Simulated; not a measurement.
# Timings for In16Sb3As13: PBEsol and r²SCAN

The system is a periodic cell of composition In16Sb3As13. A run at the r²SCAN level (128 atoms, 1×1×1 k mesh) took 24 s, on one NVIDIA GB300 GPU and 8 threads of an Arm Neoverse V2. Every run below took under a minute.

Cell: 128 atoms, space group P1, edges of 17.445 Å, angles of 60°, 29.33 Å³ per atom. Single point with forces, populations and analysis of states, run with an electronic-structure code. Settings: plane waves to 500 eV with PAW; a 1×1×1 k mesh; no spin polarisation. r²SCAN took 24 s on one NVIDIA GB300 GPU and 8 threads of an Arm Neoverse V2. Result: no gap, largest force 0.101 eV/Å.

Starting cell: 128 atoms, space group P1, edges of 17.450 Å, angles of 60°, 29.35 Å³ per atom. Relaxation of the atoms and part of the cell, computed with an electronic-structure code. Further output: populations. Settings: plane waves to 420 eV with PAW; a 1×1×1 shifted k mesh; no spin polarisation. PBEsol took 21 s on one NVIDIA GB300 GPU and 8 threads of an Arm Neoverse V2. Result: relaxed volume 29.33 Å³/atom, gap 0.77 eV.

The r²SCAN run was launched with `dft run in.yaml --threads 8 --pin off --max-ram 118750MiB --runs-dir r --events-out ev --progress --plain --backend cuda --devices 0,`.

Each time is the wall time of a single run on a shared host, where other jobs can slow it. Other jobs may have used the GPU too. The times of the program are those of a development build of December 2026. Gaps are read on the k mesh, which can miss the band edges. Results belong to these settings; their convergence is not shown here.
